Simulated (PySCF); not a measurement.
# C2H12Ge3O: results and run times by method

C2H12Ge3O (SMILES CO[CH2][GeH2][GeH2][GeH3]) has 18 atoms, and is taken here as neutral and with spin multiplicity 1. An NMR calculation at the PBE0/pcSseg-1 level (234 basis functions) needed 1.7 min in PySCF, on 1 thread of an Arm Neoverse N1. Every run below took under five minutes.

Neighbour distances include: Ge–Ge 2.42 Å, Ge–C 1.98 Å, C–O 1.40 Å, Ge–H 1.54 Å. NMR calculations, computed with PySCF 2.14.0 (with in-house routines). Settings: pcSseg-1 (234 functions); density fitting. Each one ran with 1 thread of an Arm Neoverse N1.

| Method | Mean C shielding (ppm) | Mean H shielding (ppm) | HOMO–LUMO gap (eV) | Wall time | Notes |
| --- | --- | --- | --- | --- | --- |
| PBE0 | 123.6 | 27.74 | 7.67 | 1.7 min | also field gradients |
| WP04 | 109.4 | 28.35 | 6.88 | 91 s |  |

No ratio is drawn from the two times, since the runs differ in settings.

Times are wall-clock times, each measured once on a host shared with other jobs, which makes it rough. The results hold for the settings shown, and need not be converged.
